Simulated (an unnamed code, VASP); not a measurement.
LaCuS2: results and run times by method

The system is a crystal of composition LaCuS2. A run at the HSE06 level (4 atoms, 4×4×4 k mesh) finished in 2.0 min in the unnamed code, on 2 threads of an Arm Neoverse V1.

Cell: 4 atoms, space group P4/mmm, edges of 4.052, 4.052 and 5.512 Å, angles of 90°, 22.63 Å³ per atom. Single points with forces and stress, run with the unnamed code. Settings: no spin polarisation. Each run used 2 threads of an Arm Neoverse V1.

Method  Basis        k mesh  Gap (eV)  Pressure (GPa)  Wall time  Notes
PBE     PAW, 420 eV  6×6×6   none      0.2             4.3 s      also bands on a path
r²SCAN  PAW, 500 eV  6×6×4   none      0.0             7.1 s
HSE06   PAW, 420 eV  4×4×4   0.31      0.7             2.0 min    also bands on a path
PBE0    PAW, 420 eV  4×4×4   1.01      0.7             1.9 min    also bands on a path

No ratio to PBE is drawn for r²SCAN, HSE06 or PBE0, since the runs differ in settings.

Starting cell: 4 atoms, space group P4/mmm, edges of 4.057, 4.057 and 5.517 Å, angles of 90°, 22.70 Å³ per atom. Relaxations of cell and atoms, computed with VASP 6.6.1. Settings: plane waves to 600 eV with PAW (Cu, La, S); a 6×6×4 k mesh; no spin polarisation. Each one ran with 1 MPI rank on an Intel Xeon.

Method  Relaxed volume (Å³/atom)  Gap (eV)
PBEsol  21.66                     none
r²SCAN  22.57                     none

The cell relaxes to 22.57 Å³ per atom with r²SCAN, against 21.66 with PBEsol.

Starting cell: 4 atoms, space group P4/mmm, edges of 4.052, 4.052 and 5.512 Å, angles of 90°, 22.63 Å³ per atom. Relaxation of cell and atoms, computed with the unnamed code. Settings: plane waves to 420 eV with PAW; a 4×4×4 k mesh; no spin polarisation. HSE06 took 3.2 min on 2 threads of an Arm Neoverse V1. Result: relaxed volume 22.87 Å³/atom, gap 0.40 eV.

The HSE06 (single point) run was launched with:
    dft run input.yaml --threads 2 --pin off --max-ram 2211MiB --backend cpu --events-out ev --progress --plain --runs-dir out

Times are wall-clock times, each measured once on a shared host, where other jobs can slow it. The times of the unnamed code are those of a development build of December 2026. Gaps are read on the k mesh, which can miss the band edges. The results hold for the settings shown, and need not be converged.
